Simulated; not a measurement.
# How long does r²SCAN take for C2H3Al?

C2H3Al has 6 atoms, and is taken here with a charge of +1 and with spin multiplicity 2. A run at the r²SCAN-D4/def2-SVP level (61 basis functions) took 2.2 s, on 1 thread of an Intel Xeon Platinum 8259CL (Cascade Lake). Every run below took under ten seconds.

Neighbour distances: Al–C 1.92 Å, C–C 1.22 Å, C–H 1.06 Å. No bond of normal length joins C2HAl, H and H, which come within 0.91 Å. Single points, computed with an electronic-structure code. Settings: unrestricted. Each run used 1 thread of an Intel Xeon Platinum 8259CL (Cascade Lake).

| Method | Basis | Energy (hartree) | Wall time | Notes |
| --- | --- | --- | --- | --- |
| r²SCAN-D4 | def2-SVP (61 functions) | −319.79150 | 2.2 s | no search from other starts |
| HF | STO-3G (22 functions) | −315.22030 | 0.30 s |  |

No ratio is drawn from the two times, since the runs differ in settings. ⟨S²⟩ of the unrestricted determinant reaches 1.16, against 0.75 for a pure spin state.

The r²SCAN-D4/def2-SVP run was launched with `dft run input.yaml --threads 1 --pin off --max-ram 2610MiB --events-out events.jsonl --progress --plain --runs-dir runs`.

Each time is the wall time of a single run on a host shared with other jobs, which makes it rough. The times of the program are those of a development build of December 2026. Unless noted, its times include a search for a lower state from other starts. Results belong to these settings; their convergence is not shown here.
